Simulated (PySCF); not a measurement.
# The cost of calculations on C6H8S

C6H8S (SMILES CSC1=CC=CC1) has 15 atoms, and is taken here as neutral and with spin multiplicity 1. An NMR calculation at the PBE0/pcSseg-1 level (166 basis functions) needed 23 s in PySCF, on 1 thread of an Arm Neoverse V2. Every run below took under a minute.

Neighbour distances: C–S 1.74 to 1.81 Å, C–C 1.34 to 1.50 Å, C–H 1.07 to 1.09 Å. NMR calculations, computed with PySCF 2.14.0 (with in-house routines). Settings: density fitting.

| Method | Basis | Mean C shielding (ppm) | Mean H shielding (ppm) | HOMO–LUMO gap (eV) | Wall time | Hardware | Notes |
| --- | --- | --- | --- | --- | --- | --- | --- |
| OPBE | 6-311+G(2d,p) (245 functions) | 92.7 | 27.70 | 3.19 | 30 s | 1 thread, AMD EPYC 9R45 (Zen 5) |  |
| PBE0 | pcSseg-1 (166 functions) | 82.4 | 27.68 | 5.08 | 23 s | 1 thread, Arm Neoverse V2 | also field gradients and fields on a grid |

No ratio is drawn from the two times, since the runs differ in hardware and settings.

Times are wall-clock times, each measured once on a shared host, where other jobs can slow it. Results belong to these settings; their convergence is not shown here.
